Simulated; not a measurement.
# The cost of calculations on C4H4N2SSi

C4H4N2SSi (SMILES N#Cc1ncc([SiH3])s1) has 12 atoms, and is taken here as neutral and with spin multiplicity 1. A run at the CCSD(T)/def2-SVP level (140 basis functions) took 39 s, on 2 threads of an Intel Xeon Platinum 8488C (Sapphire Rapids).

Neighbour distances include: C–S 1.72 to 1.75 Å, Si–C 1.88 Å, C–N 1.17 to 1.35 Å, C–C 1.39 to 1.42 Å. Single points, computed with an electronic-structure code. Each one ran with 2 threads of an Intel Xeon Platinum 8488C (Sapphire Rapids).
- MP2 (def2-TZVPP, 326 functions; 16 frozen orbitals): 20 s; energy −950.54864 hartree, correlation energy −1.30276 hartree
- CCSD(T) (def2-SVP, 140 functions; 16 frozen orbitals): 39 s; energy −949.85382 hartree, correlation energy −1.14999 hartree

No ratio is drawn from the two times, since the runs differ in settings.

Another geometry was used too. Neighbour distances include: C–S 1.72 to 1.76 Å, Si–C 1.88 Å, C–N 1.15 to 1.34 Å, C–C 1.37 to 1.40 Å. Single point, run with an electronic-structure code. Settings: def2-SVP (140 functions); no search from other starts. r²SCAN-D4 took 2.8 s on 2 threads of an Intel Xeon Platinum 8488C (Sapphire Rapids). Result: energy −951.37462 hartree, HOMO–LUMO gap 3.93 eV.

The CCSD(T)/def2-SVP run was launched with `dft run input.yaml --threads 2 --pin off --max-ram 5220MiB --events-out events.jsonl --progress --plain --runs-dir runs`.

Times are wall-clock times, each measured once on a host shared with other jobs, which makes it rough. The program was a development build of December 2026, and later builds may differ in speed. Unless noted, its times include a search for a lower state from other starts. Results belong to these settings; their convergence is not shown here.
